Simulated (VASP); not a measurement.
# What LDA and r²SCAN cost for FeF3

The system is a crystal of composition FeF3. A run at the r²SCAN level (8 atoms, 5×5×5 k mesh) finished in 29 min in VASP, with 1 MPI rank on an Intel Xeon.

Cell: 8 atoms, space group C2/c, edges of 5.293, 5.293 and 5.467 Å, angles of 119.5°, 119.5° and 60.1°, 13.64 Å³ per atom. Single points with forces, stress, populations and field gradients, run with VASP 6.6.1. Settings: a 5×5×5 k mesh; spin-polarised.

| Method | Basis | Gap (eV) | Pressure (GPa) | Largest force (eV/Å) | Net moment (μB) | Wall time | Hardware | Notes |
| --- | --- | --- | --- | --- | --- | --- | --- | --- |
| LDA+U | PAW (F, Fe), 520 eV | 1.99 | −8.3 | 0.251 | 10.00 | 9.0 min | 1 MPI rank, Intel Xeon Platinum 8375C (Ice Lake) | U = 4 eV on Fe |
| r²SCAN | PAW (F, Fe), 580 eV | 1.34 | −3.1 | 0.049 | 10.00 | 29 min | 1 MPI rank, Intel Xeon |  |

No cost ratio is given, since the runs differ in hardware and settings. The time of r²SCAN includes a first step with PBE, which took 6.5 min.

Each step of the r²SCAN run was launched with `mpirun -np 1 vasp_std > vasp.out`.

Each time is the wall time of a single run on a shared host, where other jobs can slow it. Gaps are read on the k mesh, which can miss the band edges. Results belong to these settings; their convergence is not shown here.
